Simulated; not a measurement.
# How long does r²SCAN take for TiGe?

The system is a crystal of composition TiGe. A run at the r²SCAN level (8 atoms, 6×8×6 k mesh) finished in 1.7 min, on 1 thread of an Arm Neoverse V2. Every run below took under ten minutes.

Cell: 8 atoms, space group Pnma, edges of 6.703, 3.770 and 5.137 Å, angles of 90°, 16.23 Å³ per atom. Single points with forces and stress, computed with an electronic-structure code. Settings: a 6×8×6 k mesh; no spin polarisation. Each one ran with 1 thread of an Arm Neoverse V2.
- PBE (plane waves to 420 eV with PAW; also bands on a path, DOS, Bader charges, populations and fields on a grid): 4.0 min; no gap, pressure 0.0 GPa, largest force 0.001 eV/Å
- r²SCAN (plane waves to 500 eV with PAW): 1.7 min; no gap, pressure −2.3 GPa, largest force 0.056 eV/Å

No ratio is drawn from the two times, since the runs differ in settings.

Starting cell: 8 atoms, space group Pnma, edges of 6.689, 3.731 and 5.104 Å, angles of 90°, 15.92 Å³ per atom. Relaxation of cell and atoms, run with an electronic-structure code. Further output: fields on a grid. Settings: plane waves to 500 eV with PAW; a 6×10×8 k mesh; no spin polarisation. r²SCAN took 6.8 min on 2 threads of an Intel Xeon at 2.5 GHz (Skylake/Cascade Lake). Result: relaxed volume 15.94 Å³/atom, no gap.

The r²SCAN (single point) run was launched with `dft run input.yaml --threads 1 --pin off --max-ram 2560MiB --backend cpu --events-out ev --progress --plain --runs-dir out`.

Each time is the wall time of a single run on a host shared with other jobs, which makes it rough. The times of the program are those of a development build of December 2026. Results belong to these settings; their convergence is not shown here.
